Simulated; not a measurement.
# GaSi2H3 at 2 levels of theory: results, times and hardware

GaSi2H3 (SMILES [Si]1[SiH2][GaH]1) has 6 atoms, and is taken here as neutral and with spin multiplicity 1. A run at the CCSD(T)/def2-TZVP level (140 basis functions) took 61 s, on 1 thread of an AMD EPYC (Zen 3). Every run below took under five minutes.

Neighbour distances: Ga–Si 2.31 to 2.66 Å, Si–Si 2.24 Å, Ga–H 1.58 Å, Si–H 1.50 to 1.51 Å. Single points, computed with an electronic-structure code. Hardware for each run: 1 thread of an AMD EPYC (Zen 3).

| Method | Basis | Energy (hartree) | Correlation energy (hartree) | HOMO–LUMO gap (eV) | Dipole (D) | Wall time | Notes |
| --- | --- | --- | --- | --- | --- | --- | --- |
| PBE0 | def2-TZVPD (167 functions) | −2505.10042 | – | 4.16 | 1.61 | 21 s | also forces |
| CCSD(T) | def2-TZVP (140 functions) | −2503.29665 | −0.50326 | – | – | 61 s | 19 frozen orbitals |

No cost ratio is given, since the runs differ in settings.

The CCSD(T)/def2-TZVP run was launched with `dft run input.yaml --threads 1 --pin off --max-ram 2610MiB --events-out events.jsonl --progress --plain --runs-dir runs`.

Each time is the wall time of a single run on a shared host, where other jobs can slow it. The times of the program are those of a development build of December 2026. Unless noted, its times include a search for a lower state from other starts. Results belong to these settings; their convergence is not shown here.
